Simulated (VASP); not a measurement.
# What PBE and r²SCAN cost for LiMg3

The system is a crystal of composition LiMg3. A run at the r²SCAN level (4 atoms, 6×6×6 k mesh) finished in 2.5 min in VASP, with 1 MPI rank on an Intel Xeon (Emerald Rapids).

Cell: 4 atoms, space group Fm-3m, edges of 4.927 Å, angles of 60°, 21.14 Å³ per atom. Single points, computed with VASP 6.6.1. Settings: no spin polarisation.

| Method | Basis | k mesh | Gap (eV) | Pressure (GPa) | Wall time | Hardware | Notes |
| --- | --- | --- | --- | --- | --- | --- | --- |
| PBE | PAW (Li_sv, Mg), 520 eV | 4×4×4 | none | – | 12 s | 1 MPI rank, Intel Xeon 6975P-C (Granite Rapids) |  |
| PBEsol | PAW (Li_sv, Mg), 750 eV | 10×10×10 | none | 0.2 | 2.0 min | 1 MPI rank, Intel Xeon Platinum 8481C (Sapphire Rapids) | also fields on a grid |
| r²SCAN | PAW (Li_sv, Mg), 830 eV | 6×6×6 | none | 0.3 | 2.5 min | 1 MPI rank, Intel Xeon (Emerald Rapids) | also fields on a grid |

No ratio to PBE is drawn for r²SCAN, since the runs differ in hardware and settings. The time of r²SCAN includes a first step with PBE, which took 28 s. A busy host probably lengthened the run of PBE.

Each step of the r²SCAN run was launched with `mpirun -np 1 vasp_std > vasp.out`.

Times are wall-clock times, each measured once on a shared host, where other jobs can slow it. Results belong to these settings; their convergence is not shown here.
